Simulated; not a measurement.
The cost of calculations on SiH4O4

SiH4O4 has 9 atoms, and is taken here as neutral and with spin multiplicity 1. A run at the CCSD(T)/def2-TZVPP level (222 basis functions) finished in 89 s, on 4 threads of an Arm Neoverse V2. Every run below took under five minutes.

Neighbour distances: Si–O 1.63 Å, O–H 0.96 Å. The geometry need not be a minimum. Single points, computed with an electronic-structure code. Each run used 4 threads of an Arm Neoverse V2.

Method     Basis                       Energy (hartree)  Correlation energy (hartree)  HOMO–LUMO gap (eV)  Wall time  Notes
BLYP-D4    def2-TZVPP (222 functions)  −593.13346        –                             –                   1.4 s
PBE-D4     def2-TZVPP (222 functions)  −592.70641        –                             –                   1.4 s
B97M-V     def2-TZVPP (222 functions)  −593.00567        –                             –                   4.8 s
r²SCAN-D4  def2-TZVPP (222 functions)  −593.00674        –                             –                   2.4 s
HF         STO-3G (33 functions)       −583.36891        –                             –                   0.10 s
B3LYP-D4   def2-TZVPP (222 functions)  −593.20386        –                             –                   1.7 s
PBE0-D4    def2-TZVPP (222 functions)  −592.73512        –                             9.58                1.8 s
ωB97M-V    def2-TZVPP (222 functions)  −593.07317        –                             –                   5.5 s
B2PLYP     def2-TZVPP (222 functions)  −592.86933        –                             –                   3.3 s      9 frozen orbitals
MP2        def2-QZVPP (418 functions)  −592.29468        −1.16408                      –                   13 s       9 frozen orbitals
RPA@PBE    def2-TZVPP (222 functions)  −592.67733        −1.63114                      –                   3.1 s      9 frozen orbitals
CCSD(T)    def2-TZVPP (222 functions)  −592.22878        −1.12292                      –                   89 s       9 frozen orbitals

With matching settings and hardware, B2PLYP/def2-TZVPP took about 2.5 times as long as PBE-D4/def2-TZVPP, RPA@PBE/def2-TZVPP about 2.3 times and CCSD(T)/def2-TZVPP about 66 times. No ratio to PBE-D4/def2-TZVPP is drawn for MP2/def2-QZVPP, since the runs differ in settings.

The CCSD(T)/def2-TZVPP run was launched with:
    dft run in.yaml --threads 4 --pin off --events-out ev --progress --plain --max-ram 9574MiB

Times are wall-clock times, each measured once on a host shared with other jobs, which makes it rough. The times of the program are those of a development build of December 2026. Unless noted, its times include a search for a lower state from other starts. The results hold for the settings shown, and need not be converged.
